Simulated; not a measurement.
# How long does HSE06 take for In64P63Cl?

The system is a supercell of composition In64P63Cl with a charge of +2 per cell. A run at the HSE06 level (128 atoms, 1×1×1 shifted k mesh) needed 2.2 min, on one NVIDIA H100 GPU and 4 threads of an AMD EPYC 7R13 (Zen 3), building on an earlier run. Every run below took under five minutes.

Cell: 128 atoms, edges of 16.711 Å, angles of 60°, 25.78 Å³ per atom. Single points with forces, run with an electronic-structure code. Settings: no spin polarisation. Each run used one NVIDIA H100 GPU and 4 threads of an AMD EPYC 7R13 (Zen 3).
- PBE (plane waves to 420 eV with PAW (an earlier set); 2×2×2 shifted mesh; started from an earlier run; also populations and analysis of states): 54 s; gap 1.07 eV, largest force 0.041 eV/Å
- r²SCAN (plane waves to 500 eV with PAW (an earlier set); 2×2×2 shifted mesh): 28 s; gap 1.41 eV, largest force 0.045 eV/Å
- HSE06 (plane waves to 420 eV with PAW (an earlier set); 1×1×1 shifted mesh; started from an earlier run; also populations and analysis of states): 2.2 min; largest force 0.070 eV/Å

No ratio to PBE is drawn for r²SCAN or HSE06, since the runs differ in settings. At one k point in this cell, the results of HSE06 may be off.

Times are wall-clock times, each measured once on a host shared with other jobs, which makes it rough. Other jobs may have used the GPU too. The program was a development build of December 2026, and later builds may differ in speed. Gaps lie between the cell's highest filled and lowest empty level on the k mesh. The results hold for the settings shown, and need not be converged.
